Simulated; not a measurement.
# How long does CCSD(T) take for C4H3O4PRu?

C4H3O4PRu has 13 atoms, and is taken here as neutral and with spin multiplicity 1. A run at the CCSD(T)/def2-SVP level (162 basis functions) took 1.8 min, on 8 threads of an Arm Neoverse V1. Every run below took under five minutes.

Neighbour distances: Ru–P 2.34 Å, Ru–C 1.93 Å, C–O 1.14 Å, P–H 1.42 Å. Single points, computed with an electronic-structure code. Settings: core potential. Hardware for each run: 8 threads of an Arm Neoverse V1.

| Method | Basis | Energy (hartree) | Dipole (D) | Wall time | Notes |
| --- | --- | --- | --- | --- | --- |
| LDA | def2-TZVPP | −886.81883 | 3.54 | 3.0 s | also forces |
| PBE-D4 | def2-TZVPP | −891.14464 | 3.34 | 4.7 s | also forces |
| B97M-V | def2-TZVPP | −891.53758 | 3.35 | 21 s | also forces |
| r²SCAN-D4 | def2-TZVPP | −891.53303 | 3.52 | 8.9 s | also forces |
| B3LYP-D4 | def2-TZVPP | −891.79410 | 3.45 | 11 s | also forces |
| PBE0-D4 | def2-TZVPP | −891.08799 | 3.50 | 10 s | also forces |
| ωB97M-V | def2-TZVPP | −891.48710 | 3.34 | 25 s | also forces |
| PBE-QIDH | def2-TZVPP | −890.85312 | – | 16 s |  |
| MP2 | def2-TZVPP | −890.16773 | – | 11 s |  |
| CCSD(T) | def2-SVP (162 functions) | −888.96689 | – | 1.8 min |  |

On like hardware and at like settings, r²SCAN-D4/def2-TZVPP took about 1.9 times as long as PBE-D4/def2-TZVPP, and ωB97M-V/def2-TZVPP about 5.2 times. No ratio to PBE-D4/def2-TZVPP is drawn for PBE-QIDH/def2-TZVPP, MP2/def2-TZVPP or CCSD(T)/def2-SVP, since the runs differ in settings.

The CCSD(T)/def2-SVP run was launched with `dft run input.yaml --threads 8 --pin off --max-ram 18432MiB --backend cpu --events-out ev --progress --plain --runs-dir out`.

Each time is the wall time of a single run on a shared host, where other jobs can slow it. The times of the program are those of a development build of December 2026. Unless noted, its times include a search for a lower state from other starts. The results hold for the settings shown, and need not be converged.
